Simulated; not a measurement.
# What r²SCAN and CCSD(T) cost for C5H5BrO

C5H5BrO (SMILES C=CC=C(Br)C=O) has 12 atoms, and is taken here as neutral and with spin multiplicity 1. A run at the CCSD(T)/def2-SVP level (141 basis functions) took 37 s, on 4 threads of an Arm Neoverse V1. Every run below took under a minute.

Neighbour distances: C–Br 1.90 Å, C–O 1.21 Å, C–C 1.35 to 1.49 Å, C–H 1.09 to 1.12 Å. Single points, computed with an electronic-structure code. Each one ran with 4 threads of an Arm Neoverse V1.

| Method | Basis | Energy (hartree) | Correlation energy (hartree) | Wall time | Notes |
| --- | --- | --- | --- | --- | --- |
| MP2 | def2-TZVPP (304 functions) | −2840.87749 | −1.29603 | 10 s | 15 frozen orbitals |
| CCSD(T) | def2-SVP (141 functions) | −2840.10777 | −1.14614 | 37 s | 15 frozen orbitals |

No cost ratio is given, since the runs differ in settings.

Another geometry was used too. Neighbour distances: C–Br 1.90 Å, C–O 1.20 Å, C–C 1.33 to 1.46 Å, C–H 1.08 to 1.11 Å. Single point, computed with an electronic-structure code. Settings: def2-SVP (141 functions); no search from other starts. r²SCAN-D4 took 2.2 s on 4 threads of an Arm Neoverse V1. Result: energy −2842.20022 hartree.

The CCSD(T)/def2-SVP run was launched with `dft run input.yaml --threads 4 --pin off --max-ram 7830MiB --events-out events.jsonl --progress --plain --runs-dir runs`.

Each time is the wall time of a single run on a host shared with other jobs, which makes it rough. The times of the program are those of a development build of December 2026. Unless noted, its times include a search for a lower state from other starts. Results belong to these settings; their convergence is not shown here.
